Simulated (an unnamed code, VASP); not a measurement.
# The cost of calculations on CsZn4P3

The system is a crystal of composition CsZn4P3. A relaxation of cell and atoms at the r²SCAN+rVV10 level (8 atoms, 6×6×2 k mesh) took 3.5 min in the unnamed code, on 4 threads of an Arm Neoverse V1.

Starting cell: 8 atoms, space group Pmm2, edges of 3.522, 3.496 and 12.791 Å, angles of 90°, 19.69 Å³ per atom. Relaxation of cell and atoms, computed with the unnamed code. Settings: plane waves to 500 eV with PAW; a 6×6×2 k mesh; no spin polarisation. r²SCAN+rVV10 took 3.5 min on 4 threads of an Arm Neoverse V1. Result: relaxed volume 20.18 Å³/atom, no gap.

The cell is the same as at the start above. Single point with forces and stress, run with VASP 6.6.1. Settings: plane waves to 500 eV with PAW (Cs_sv, P, Zn); a 6×6×2 k mesh; no spin polarisation; PBEsol. Result: no gap, pressure 0.2 GPa, largest force 0.022 eV/Å.

The r²SCAN+rVV10 run was launched with `dft run input.yaml --threads 4 --pin off --max-ram 4608MiB --backend cpu --events-out ev --progress --plain --runs-dir out`.

Each time is the wall time of a single run on a shared host, where other jobs can slow it. The times of the unnamed code are those of a development build of December 2026. Results belong to these settings; their convergence is not shown here.
